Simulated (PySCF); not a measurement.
# How long does HSE06 take for C3H9PSSi2?

C3H9PSSi2 (SMILES C=C(C)[SiH]1P[SiH2]S1) has 16 atoms, and is taken here as neutral and with spin multiplicity 1. An NMR calculation at the HSE06/pcSseg-1 level (192 basis functions) finished in 32 s in PySCF, on 1 thread of an Arm Neoverse V2. Every run below took under a minute.

Neighbour distances include: Si–S 2.16 to 2.19 Å, Si–P 2.25 to 2.26 Å, Si–C 1.89 Å, C–C 1.33 to 1.50 Å. NMR calculations, run with PySCF 2.14.0 (with in-house routines). Settings: pcSseg-1 (192 functions); density fitting; continuum solvent, acetonitrile. Each run used 1 thread of an Arm Neoverse V2.

| Method | Mean C shielding (ppm) | Mean H shielding (ppm) | HOMO–LUMO gap (eV) | Wall time |
| --- | --- | --- | --- | --- |
| HSE06 | 81.2 | 27.44 | 5.60 | 32 s |
| PBE0 | 82.1 | 27.43 | 6.36 | 23 s |

Each time is the wall time of a single run on a shared host, where other jobs can slow it. The results hold for the settings shown, and need not be converged.
